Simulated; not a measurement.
The cost of calculations on C3H9FGe

C3H9FGe (SMILES CC[CH](F)[GeH3]) has 14 atoms, and is taken here as neutral and with spin multiplicity 1. A run at the CCSD(T)/def2-SVP level (133 basis functions) took 11 s, on 2 threads of an Intel Xeon 6975P-C (Granite Rapids). Every run below took under a minute.

Neighbour distances include: Ge–C 2.00 Å, C–F 1.41 Å, C–C 1.52 to 1.53 Å, Ge–H 1.55 Å. Single points, run with an electronic-structure code. Hardware for each run: 2 threads of an Intel Xeon 6975P-C (Granite Rapids).

Method   Basis                       Energy (hartree)  Correlation energy (hartree)  Wall time  Notes
MP2      def2-TZVPP (298 functions)  −2294.75745       −1.04133                      6.9 s      13 frozen orbitals
CCSD(T)  def2-SVP (133 functions)    −2294.12891       −0.93032                      11 s       13 frozen orbitals

No ratio is drawn from the two times, since the runs differ in settings.

Another geometry was used too. Neighbour distances include: Ge–C 1.99 Å, C–F 1.39 Å, C–C 1.52 Å, Ge–H 1.49 to 1.50 Å. Single point, run with an electronic-structure code. Settings: def2-SVP (133 functions); no search from other starts. r²SCAN-D4 took 1.3 s on 2 threads of an Intel Xeon 6975P-C (Granite Rapids). Result: energy −2296.01001 hartree, HOMO–LUMO gap 7.70 eV.

The CCSD(T)/def2-SVP run was launched with:
    dft run input.yaml --threads 2 --pin off --max-ram 5220MiB --events-out events.jsonl --progress --plain --runs-dir runs

Each time is the wall time of a single run on a shared host, where other jobs can slow it. The program was a development build of December 2026, and later builds may differ in speed. Unless noted, its times include a search for a lower state from other starts. The results hold for the settings shown, and need not be converged.
